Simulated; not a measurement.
# C4HClN2O at 2 levels of theory: results, times and hardware

C4HClN2O (SMILES N#Cc1cc(Cl)on1) has 9 atoms, and is taken here as neutral and with spin multiplicity 1. A run at the r²SCAN-D4/def2-SVP level (121 basis functions) needed 2.4 s, on 2 threads of an Arm Neoverse V2. Every run below took under ten seconds.

Neighbour distances include: C–Cl 1.69 Å, N–O 1.34 Å, C–O 1.34 Å, C–N 1.14 to 1.31 Å. Single points, computed with an electronic-structure code. Hardware for each run: 2 threads of an Arm Neoverse V2.
- r²SCAN-D4 (def2-SVP, 121 functions; no search from other starts): 2.4 s; energy −797.25645 hartree
- HF (STO-3G, 45 functions): 0.22 s; energy −786.02349 hartree

No cost ratio is given, since the runs differ in settings.

The r²SCAN-D4/def2-SVP run was launched with `dft run input.yaml --threads 2 --pin off --max-ram 4350MiB --events-out events.jsonl --progress --plain --runs-dir runs`.

Times are wall-clock times, each measured once on a shared host, where other jobs can slow it. The program was a development build of December 2026, and later builds may differ in speed. Unless noted, its times include a search for a lower state from other starts. The results hold for the settings shown, and need not be converged.
